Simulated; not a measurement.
# C18H12: results and run times by method

C18H12 has 30 atoms, and is taken here with a charge of +2 and with spin multiplicity 1. A run at the B3LYP/def2-TZVP level (630 basis functions) took 60 s, on 4 threads of an Intel Xeon Platinum 8259CL (Cascade Lake).

Neighbour distances: C–C 1.40 to 1.45 Å, C–H 1.09 Å. Single points, computed with an electronic-structure code. Settings: def2-TZVP (630 functions). Each one ran with 4 threads of an Intel Xeon Platinum 8259CL (Cascade Lake).

| Method | Energy (hartree) | Wall time |
| --- | --- | --- |
| LDA | −686.41789 | 30 s |
| PBE | −691.88361 | 44 s |
| r²SCAN | −692.37681 | 49 s |
| HF | −688.28044 | 68 s |
| B3LYP | −692.77473 | 60 s |
| PBE0 | −691.93360 | 65 s |
| ωB97X-V | −692.55019 | 99 s |

With matching settings and hardware, r²SCAN took about 1.1 times as long as PBE, and PBE0 about 1.5 times.

The B3LYP run was launched with `dft run input.yaml --threads 4 --pin off --max-ram 10240MiB --backend cpu --events-out ev --progress --plain --runs-dir out`.

Times are wall-clock times, each measured once on a shared host, where other jobs can slow it. The times of the program are those of a development build of December 2026. Unless noted, its times include a search for a lower state from other starts. Results belong to these settings; their convergence is not shown here.
